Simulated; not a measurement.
# Timings for C5H4ClFS: r²SCAN and PBE0

C5H4ClFS (SMILES FCc1cscc1Cl) has 12 atoms, and is taken here as neutral and with spin multiplicity 3, which need not be its ground state. A run at the PBE0/def2-SVPD level (209 basis functions) finished in 18 s, on 4 threads of an Intel Xeon Platinum 8375C (Ice Lake). Every run below took under a minute.

Neighbour distances include: C–Cl 1.74 Å, C–S 1.73 Å, C–F 1.38 Å, C–C 1.37 to 1.50 Å. Single point, computed with an electronic-structure code. Settings: def2-SVPD (209 functions); unrestricted. PBE0 took 18 s on 4 threads of an Intel Xeon Platinum 8375C (Ice Lake). Result: energy −1149.95276 hartree.

Another geometry was used too. Neighbour distances include: C–Cl 1.72 Å, C–S 1.72 Å, C–F 1.37 Å, C–C 1.36 to 1.49 Å. Single point, run with an electronic-structure code. Settings: def2-SVP (140 functions); unrestricted; no search from other starts. r²SCAN-D4 took 3.0 s on 4 threads of an Intel Xeon Platinum 8375C (Ice Lake). Result: energy −1150.32211 hartree.

The PBE0/def2-SVPD run was launched with `dft run input.yaml --threads 4 --pin off --max-ram 7830MiB --events-out events.jsonl --progress --plain --runs-dir runs`.

Times are wall-clock times, each measured once on a shared host, where other jobs can slow it. The program was a development build of December 2026, and later builds may differ in speed. Unless noted, its times include a search for a lower state from other starts. Results belong to these settings; their convergence is not shown here.
